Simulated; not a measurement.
C8H22P2Pt: results and run times by method

C8H22P2Pt has 33 atoms, and is taken here as neutral and with spin multiplicity 3, which need not be its ground state. A run at the MP2/def2-SVP level (290 basis functions) took 30 s, on 6 threads of an Intel Xeon at 2.7 GHz, building on an earlier run. Every run below took under a minute.

Neighbour distances include: Pt–P 2.31 to 2.34 Å, Pt–C 2.12 to 2.20 Å, C–P 1.84 to 1.88 Å, C–C 1.53 Å. Single points, computed with an electronic-structure code. Settings: def2-SVP (290 functions); unrestricted; no search from other starts; core potential; started from an earlier run. Each run used 6 threads of an Intel Xeon at 2.7 GHz.

Method     Energy (hartree)  Correlation energy (hartree)  Wall time  Notes
PBE-D4     −1119.01528       –                             10 s
B97M-V     −1119.50095       –                             36 s
r²SCAN-D4  −1119.52630       –                             19 s
BHLYP-D4   −1119.35534       –                             20 s
PBE0-D4    −1119.08419       –                             17 s
MP2        −1117.00117       −1.85224                      30 s       18 frozen orbitals

No ratio to PBE-D4 is drawn for the higher levels, because of a start from an earlier run.

The MP2 run was launched with:
    dft run in.yaml --threads 6 --pin off --events-out ev --progress --plain --max-ram 7833MiB

Each time is the wall time of a single run on a host shared with other jobs, which makes it rough. The times of the program are those of a development build of December 2026. Results belong to these settings; their convergence is not shown here.
